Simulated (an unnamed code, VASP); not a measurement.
# W2SeS3: results and run times by method

The system is a crystal of composition W2SeS3. A relaxation of cell and atoms at the r²SCAN+rVV10 level (6 atoms, 12×12×2 k mesh) needed 81 s in the unnamed code, on 2 threads of an Arm Neoverse V2.

Starting cell: 6 atoms, space group P-3m1, edges of 2.980, 2.980 and 13.495 Å, angles of 90°, 90° and 120°, 17.30 Å³ per atom. Relaxation of cell and atoms, computed with the unnamed code. Settings: plane waves to 500 eV with PAW; a 12×12×2 k mesh; no spin polarisation. r²SCAN+rVV10 took 81 s on 2 threads of an Arm Neoverse V2. Result: relaxed volume 17.83 Å³/atom, no gap.

The cell is the same as at the start above. Single point with forces and stress, computed with VASP 6.6.1. Settings: plane waves to 500 eV with PAW (S, Se, W_sv); a 6×6×2 k mesh; no spin polarisation; PBEsol. Result: no gap, pressure 0.2 GPa, largest force 0.018 eV/Å.

The r²SCAN+rVV10 run was launched with `dft run input.yaml --threads 2 --pin off --max-ram 2211MiB --backend cpu --events-out ev --progress --plain --runs-dir out`.

Each time is the wall time of a single run on a shared host, where other jobs can slow it. The times of the unnamed code are those of a development build of December 2026. Results belong to these settings; their convergence is not shown here.
